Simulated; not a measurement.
# The cost of calculations on BaAl2Te4

The system is a crystal of composition BaAl2Te4. A relaxation of cell and atoms at the r²SCAN+rVV10 level (7 atoms, 4×4×4 k mesh) needed 2.5 min, on 4 threads of an Arm Neoverse V2.

Starting cell: 7 atoms, space group I-4, edges of 6.893, 6.890 and 6.891 Å, angles of 114.2°, 100.3° and 114.2°, 35.34 Å³ per atom. Relaxation of cell and atoms, computed with an electronic-structure code. Further output: fields on a grid. Settings: plane waves to 500 eV with PAW; a 4×4×4 k mesh; no spin polarisation. r²SCAN+rVV10 took 2.5 min on 4 threads of an Arm Neoverse V2. Result: relaxed volume 36.24 Å³/atom, gap 2.60 eV.

Starting cell: 7 atoms, space group P1, edges of 6.784, 6.961 and 6.887 Å, angles of 114.6°, 99.8° and 113.8°, 35.31 Å³ per atom. Relaxation of cell and atoms, run with an electronic-structure code. Settings: plane waves to 420 eV with PAW; a 4×4×4 k mesh; no spin polarisation. PBEsol took 44 s on 4 threads of an Arm Neoverse V2. Result: relaxed volume 35.35 Å³/atom, gap 2.16 eV.

The r²SCAN+rVV10 run was launched with `dft run input.yaml --threads 4 --pin off --max-ram 4608MiB --backend cpu --events-out ev --progress --plain --runs-dir out`.

Times are wall-clock times, each measured once on a shared host, where other jobs can slow it. The program was a development build of December 2026, and later builds may differ in speed. Gaps are read on the k mesh, which can miss the band edges. The results hold for the settings shown, and need not be converged.
